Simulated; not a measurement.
# C8H20GeO3: results and run times by method

C8H20GeO3 has 32 atoms, and is taken here with a charge of −1 and with spin multiplicity 2. A run at the PBE0/def2-mTZVPP level (360 basis functions) needed 67 s, on 4 threads of an Arm Neoverse V2. Every run below took under five minutes.

Neighbour distances include: Ge–O 1.79 to 1.81 Å, Ge–C 1.95 Å, C–O 1.42 to 1.43 Å, C–C 1.52 to 1.53 Å. Single points, run with an electronic-structure code. Settings: unrestricted; no search from other starts. Hardware for each run: 4 threads of an Arm Neoverse V2.
- PBE-D4 (def2-SVP, 286 functions; started from an earlier run): 16 s; energy −2617.92250 hartree
- PBE0 (def2-mTZVPP, 360 functions; also forces): 67 s; energy −2618.82895 hartree

No cost ratio is given, since the runs differ in settings. The highest filled level lies above zero in at least one run, where the extra charge is then held only by the finite basis.

The PBE0/def2-mTZVPP run was launched with `dft run in.yaml --threads 4 --pin off --events-out ev --progress --plain --max-ram 6963MiB`.

Times are wall-clock times, each measured once on a shared host, where other jobs can slow it. The program was a development build of December 2026, and later builds may differ in speed. Results belong to these settings; their convergence is not shown here.
